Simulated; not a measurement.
# What HF and r²SCAN cost for CH4O2S

CH4O2S (SMILES COSO) has 8 atoms, and is taken here as neutral and with spin multiplicity 1. A run at the r²SCAN-D4/def2-SVP level (80 basis functions) took 1.1 s, on 2 threads of an Arm Neoverse V1. Every run below took under ten seconds.

Neighbour distances: S–O 1.64 to 1.65 Å, C–O 1.42 Å, O–H 0.96 Å, C–H 1.09 Å. Single points, run with an electronic-structure code. Each run used 2 threads of an Arm Neoverse V1.

| Method | Basis | Energy (hartree) | Wall time | Notes |
| --- | --- | --- | --- | --- |
| r²SCAN-D4 | def2-SVP (80 functions) | −588.69247 | 1.1 s | no search from other starts |
| HF | STO-3G (28 functions) | −580.52888 | 0.10 s |  |

No cost ratio is given, since the runs differ in settings.

The r²SCAN-D4/def2-SVP run was launched with `dft run input.yaml --threads 2 --pin off --max-ram 4350MiB --events-out events.jsonl --progress --plain --runs-dir runs`.

Times are wall-clock times, each measured once on a host shared with other jobs, which makes it rough. The program was a development build of December 2026, and later builds may differ in speed. Unless noted, its times include a search for a lower state from other starts. The results hold for the settings shown, and need not be converged.
